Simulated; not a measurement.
# What HF and r²SCAN cost for CH3GeK

CH3GeK (SMILES [CH2]1[K-][GeH+]1) has 6 atoms, and is taken here as neutral and with spin multiplicity 1. A run at the r²SCAN-D4/def2-SVP level (85 basis functions) needed 1.7 s, on 2 threads of an Intel Xeon at 2.7 GHz.

Neighbour distances include: K–Ge 3.07 Å, Ge–C 1.87 Å, K–C 2.78 Å, Ge–H 1.69 Å. Single points, run with an electronic-structure code. Each run used 2 threads of an Intel Xeon at 2.7 GHz.

| Method | Basis | Energy (hartree) | Wall time | Notes |
| --- | --- | --- | --- | --- |
| r²SCAN-D4 | def2-SVP (85 functions) | −2716.36233 | 1.7 s | no search from other starts |
| HF | STO-3G (39 functions) | −2683.89798 | 0.35 s |  |

No ratio is drawn from the two times, since the runs differ in settings.

The r²SCAN-D4/def2-SVP run was launched with `dft run input.yaml --threads 2 --pin off --max-ram 4350MiB --events-out events.jsonl --progress --plain --runs-dir runs`.

Each time is the wall time of a single run on a host shared with other jobs, which makes it rough. The times of the program are those of a development build of December 2026. Unless noted, its times include a search for a lower state from other starts. The results hold for the settings shown, and need not be converged.
